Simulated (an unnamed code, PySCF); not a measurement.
How long does CCSD(T) take for C6H5ClN2?

C6H5ClN2 (SMILES C=Cc1nccnc1Cl) has 14 atoms, and is taken here as neutral and with spin multiplicity 1. A run at the CCSD(T)/def2-SVP level (155 basis functions) finished in 2.4 min in the unnamed code, on 2 threads of an Intel Xeon at 2.5 GHz (Skylake/Cascade Lake).

Neighbour distances: C–Cl 1.72 Å, C–N 1.31 to 1.33 Å, C–C 1.33 to 1.45 Å, C–H 1.08 Å. TDDFT calculations with polarisability, run with PySCF 2.14.0 (with in-house routines). Settings: density fitting. Each one ran with 1 thread of an Intel Xeon Platinum 8488C (Sapphire Rapids).

Method  Basis                         Lowest singlet excitation (eV)  HOMO–LUMO gap (eV)  Notes
PW91    ANO-RCC-VDZP (155 functions)  3.42                            3.25                3 singlets
PBE0    def2-SVPD (227 functions)     3.96                            5.09                6 singlets and 2 triplets

Another geometry was used too. Neighbour distances: C–Cl 1.74 Å, C–N 1.31 to 1.34 Å, C–C 1.34 to 1.47 Å, C–H 1.09 to 1.10 Å. Single points, run with the unnamed code. Hardware for each run: 2 threads of an Intel Xeon at 2.5 GHz (Skylake/Cascade Lake).

Method   Basis                       Energy (hartree)  Correlation energy (hartree)  Wall time  Notes
MP2      def2-TZVPP (360 functions)  −800.13583        −1.52048                      68 s       13 frozen orbitals
CCSD(T)  def2-SVP (155 functions)    −799.40831        −1.32983                      2.4 min    13 frozen orbitals

No ratio is drawn from the two times, since the runs differ in settings.

Another geometry was used too. Neighbour distances: C–Cl 1.72 Å, C–N 1.32 to 1.34 Å, C–C 1.33 to 1.46 Å, C–H 1.07 to 1.08 Å. Single point, computed with the unnamed code. Settings: def2-SVP (155 functions); no search from other starts. r²SCAN-D4 took 7.2 s on 2 threads of an Intel Xeon at 2.5 GHz (Skylake/Cascade Lake). Result: energy −800.69893 hartree, HOMO–LUMO gap 3.74 eV.

The CCSD(T)/def2-SVP run was launched with:
    dft run input.yaml --threads 2 --pin off --max-ram 5220MiB --events-out events.jsonl --progress --plain --runs-dir runs

Times are wall-clock times, each measured once on a shared host, where other jobs can slow it. The unnamed code was a development build of December 2026, and later builds may differ in speed. Unless noted, its times include a search for a lower state from other starts. Results belong to these settings; their convergence is not shown here.
